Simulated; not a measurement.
# How long does MP2 take for As5Se2?

As5Se2 has 7 atoms, and is taken here with a charge of +1 and with spin multiplicity 3, which need not be its ground state. A run at the MP2/def2-SVP level (224 basis functions) finished in 48 s, on 4 threads of an Arm Neoverse V2, building on an earlier run. Every run below took under a minute.

Neighbour distances: As–Se 2.37 to 2.39 Å, As–As 2.45 to 2.56 Å. Single points, computed with an electronic-structure code. Settings: def2-SVP (224 functions); unrestricted; no search from other starts; started from an earlier run. Each run used 4 threads of an Arm Neoverse V2.

| Method | Energy (hartree) | Correlation energy (hartree) | Wall time | Notes |
| --- | --- | --- | --- | --- |
| PBE-D4 | −15978.08010 | – | 10 s |  |
| r²SCAN-D4 | −15980.40094 | – | 23 s |  |
| HF | −15968.55359 | – | 42 s |  |
| B3LYP-D4 | −15980.70658 | – | 25 s |  |
| PBE0-D4 | −15978.51760 | – | 25 s |  |
| MP2 | −15970.15535 | −1.60176 | 48 s | 63 frozen orbitals |

No ratio to PBE-D4 is drawn for the higher levels, because of a start from an earlier run.

The MP2 run was launched with `dft run in.yaml --threads 4 --pin off --events-out ev --progress --plain --max-ram 6963MiB`.

Each time is the wall time of a single run on a host shared with other jobs, which makes it rough. The times of the program are those of a development build of December 2026. Results belong to these settings; their convergence is not shown here.
